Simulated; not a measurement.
What PBE and CCSD(T) cost for Si2O4

Si2O4 has 6 atoms, and is taken here as neutral and with spin multiplicity 1. A run at the CCSD(T)/def2-TZVPP level (208 basis functions) needed 2.4 min, on 2 threads of an Arm Neoverse V2, building on an earlier run.

Neighbour distances: Si–O 1.67 to 2.13 Å, O–O 1.41 to 1.44 Å. Single points, computed with an electronic-structure code. Settings: no search from other starts; started from an earlier run. Each run used 2 threads of an Arm Neoverse V2.

Method     Basis                       Energy (hartree)  Correlation energy (hartree)  HOMO–LUMO gap (eV)  Dipole (D)  Wall time  Notes
BLYP-D4    def2-TZVP (198 functions)   −879.97529        –                             3.09                –           2.9 s
PBE-D4     def2-TZVP (198 functions)   −879.39023        –                             3.07                1.25        3.4 s      also forces
r²SCAN-D4  def2-TZVP (198 functions)   −879.76771        –                             3.40                –           6.0 s
PBE0-D4    def2-TZVP (198 functions)   −879.40353        –                             5.14                –           4.0 s
B2PLYP     def2-TZVP (198 functions)   −879.54085        –                             –                   –           8.0 s      14 frozen orbitals
CCSD(T)    def2-TZVPP (208 functions)  −878.56481        −1.19855                      –                   –           2.4 min    14 frozen orbitals

No ratio to PBE-D4/def2-TZVP is drawn for the higher levels, since the runs differ in settings.

The CCSD(T)/def2-TZVPP run was launched with:
    dft run in.yaml --threads 2 --pin off --events-out ev --progress --plain --max-ram 4352MiB

Times are wall-clock times, each measured once on a shared host, where other jobs can slow it. The times of the program are those of a development build of December 2026. Results belong to these settings; their convergence is not shown here.
